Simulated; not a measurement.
InH3Cl: results and run times by method

InH3Cl has 5 atoms, and is taken here as neutral and with spin multiplicity 2. A run at the CCSDT(Q)/STO-3G level (39 basis functions) finished in 7.8 s, on 1 thread of an Arm Neoverse V1. Every run below took under a minute.

Neighbour distances: In–Cl 2.34 Å, In–H 1.70 Å. Single points, computed with an electronic-structure code. Settings: STO-3G (39 functions); unrestricted. Each one ran with 1 thread of an Arm Neoverse V1.

Method    Energy (hartree)  Correlation energy (hartree)  Wall time  Notes
PBE       −6141.02198       –                             13 s
SVWN5     −6134.65409       –                             7.2 s
r²SCAN    −6142.00816       –                             44 s
HF        −6139.13604       –                             3.6 s
B3LYP     −6141.81994       –                             14 s
HSE06     −6141.41643       –                             17 s
PBE0      −6141.40486       –                             14 s
B2PLYP    −6141.16324       –                             12 s       23 frozen orbitals
MP2       −6139.17531       −0.03927                      3.6 s      23 frozen orbitals
CCSD(T)   −6139.20158       −0.06553                      3.9 s      23 frozen orbitals
CCSDT     −6139.20231       −0.06627                      6.6 s      23 frozen orbitals
CCSDT(Q)  −6139.20242       −0.06637                      7.8 s      23 frozen orbitals

No ratio to PBE is drawn for the higher levels, because of different settings or searches for a lower state. CCSDT(Q) lies 0.84 millihartree below CCSD(T). The T1 diagnostic reaches 0.074, so coupled cluster is less dependable here than usual.

The CCSDT(Q) run was launched with:
    dft run molecule.yaml --threads 1 --pin off --max-ram 2610MiB --events-out events.jsonl --progress --plain --runs-dir runs

Each time is the wall time of a single run on a shared host, where other jobs can slow it. The program was a development build of December 2026, and later builds may differ in speed. Unless noted, its times include a search for a lower state from other starts. The results hold for the settings shown, and need not be converged.
